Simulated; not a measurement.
# Timings for Zr33O63: PBEsol and HSE06

The system is a supercell of composition Zr33O63. A run at the HSE06 level (96 atoms, 1×1×1 shifted k mesh) took 56 s, on one NVIDIA GB300 GPU and 8 threads of an Arm Neoverse V2. Every run below took under a minute.

Cell: 96 atoms, edges of 10.256, 10.423 and 10.590 Å, angles of 90°, 99.6° and 90°, 11.63 Å³ per atom. Single point with forces, populations and analysis of states, run with an electronic-structure code. Settings: plane waves to 420 eV with PAW; a 1×1×1 shifted k mesh; no spin polarisation; symmetry off. HSE06 took 56 s on one NVIDIA GB300 GPU and 8 threads of an Arm Neoverse V2. Result: gap 1.51 eV, largest force 0.591 eV/Å.

The forces show that the atoms are well away from equilibrium.

Starting cell: 96 atoms, edges of 10.256, 10.423 and 10.590 Å, angles of 90°, 99.6° and 90°, 11.63 Å³ per atom. Its atoms' positions may differ from those above. Relaxation of the atoms, computed with an electronic-structure code. Further output: populations. Settings: plane waves to 420 eV with PAW; a 1×1×1 shifted k mesh; no spin polarisation; symmetry off. PBEsol took 46 s on one NVIDIA GB300 GPU and 8 threads of an Arm Neoverse V2. Result: gap 0.88 eV.

The HSE06 run was launched with `dft run in.yaml --threads 8 --pin off --max-ram 118750MiB --runs-dir r --events-out ev --progress --plain --backend cuda --devices 0,`.

Each time is the wall time of a single run on a host shared with other jobs, which makes it rough. Other jobs may have used the GPU too. The program was a development build of December 2026, and later builds may differ in speed. Gaps lie between the cell's highest filled and lowest empty level on the k mesh. Results belong to these settings; their convergence is not shown here.
